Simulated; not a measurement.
# Sc2N2: results and run times by method

Sc2N2 has 4 atoms, and is taken here with a charge of −1 and with spin multiplicity 2. A run at the PBE0-D4/def2-TZVPD level (170 basis functions) needed 7.0 s, on 4 threads of an Arm Neoverse V2, building on an earlier run. Every run below took under a minute.

Neighbour distances: Sc–Sc 2.70 Å, Sc–N 1.87 Å. Single points, computed with an electronic-structure code. Settings: def2-TZVPD (170 functions); unrestricted; no search from other starts; started from an earlier run. Each run used 4 threads of an Arm Neoverse V2.

| Method | Energy (hartree) | Wall time |
| --- | --- | --- |
| PBE-D4 | −1630.46654 | 4.0 s |
| r²SCAN-D4 | −1630.88556 | 10 s |
| PBE0-D4 | −1630.48679 | 7.0 s |

No ratio to PBE-D4 is drawn for r²SCAN-D4 or PBE0-D4, because of a start from an earlier run. The highest filled level lies above zero in at least one run, where the extra charge is then held only by the finite basis.

The PBE0-D4 run was launched with `dft run in.yaml --threads 4 --pin off --events-out ev --progress --plain --max-ram 3916MiB`.

Times are wall-clock times, each measured once on a host shared with other jobs, which makes it rough. The times of the program are those of a development build of December 2026. Results belong to these settings; their convergence is not shown here.
